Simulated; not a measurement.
# The cost of calculations on BSiPH4F

BSiPH4F (SMILES B[P+](F)=[SiH2]) has 8 atoms, and is taken here with a charge of +1 and with spin multiplicity 1. A run at the r²SCAN-D4/def2-SVP level (84 basis functions) needed 0.68 s, on 2 threads of an Intel Xeon 6975P-C (Granite Rapids). Every run below took under ten seconds.

Neighbour distances include: Si–P 2.20 Å, P–F 1.63 Å, B–P 1.86 Å, Si–H 1.46 to 1.47 Å. Single points, run with an electronic-structure code. Each run used 2 threads of an Intel Xeon 6975P-C (Granite Rapids).
- r²SCAN-D4 (def2-SVP, 84 functions; no search from other starts): 0.68 s; energy −757.18157 hartree, HOMO–LUMO gap 2.47 eV
- HF (STO-3G, 32 functions): 0.08 s; energy −747.01328 hartree

No cost ratio is given, since the runs differ in settings.

The r²SCAN-D4/def2-SVP run was launched with `dft run input.yaml --threads 2 --pin off --max-ram 4350MiB --events-out events.jsonl --progress --plain --runs-dir runs`.

Each time is the wall time of a single run on a shared host, where other jobs can slow it. The times of the program are those of a development build of December 2026. Unless noted, its times include a search for a lower state from other starts. Results belong to these settings; their convergence is not shown here.
